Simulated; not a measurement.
# What PBE0-DH and B3LYP cost for C6F6

C6F6 (SMILES Fc1c(F)c(F)c(F)c(F)c1F) has 12 atoms, and is taken here as neutral and with spin multiplicity 3, which need not be its ground state. A run at the B3LYP-D4/def2-TZVP level (372 basis functions) finished in 2.8 min, on 4 threads of an Arm Neoverse V2. Every run below took under five minutes.

Neighbour distances: C–F 1.33 Å, C–C 1.39 Å. Single point with forces, run with an electronic-structure code. Settings: def2-TZVP (372 functions); unrestricted. B3LYP-D4 took 2.8 min on 4 threads of an Arm Neoverse V2. Result: energy −827.83789 hartree.

Another geometry was used too. Neighbour distances: C–F 1.32 Å, C–C 1.39 Å. Single point with forces, run with an electronic-structure code. Settings: STO-3G (60 functions); unrestricted. PBE0-DH (12 frozen orbitals) took 12 s on 2 threads of an AMD EPYC 7R13 (Zen 3). Result: energy −815.07514 hartree.

The B3LYP-D4/def2-TZVP run was launched with `dft run input.yaml --threads 4 --pin off --max-ram 11264MiB --backend cpu --events-out ev --progress --plain --runs-dir out`.

Each time is the wall time of a single run on a host shared with other jobs, which makes it rough. The times of the program are those of a development build of December 2026. Unless noted, its times include a search for a lower state from other starts. The results hold for the settings shown, and need not be converged.
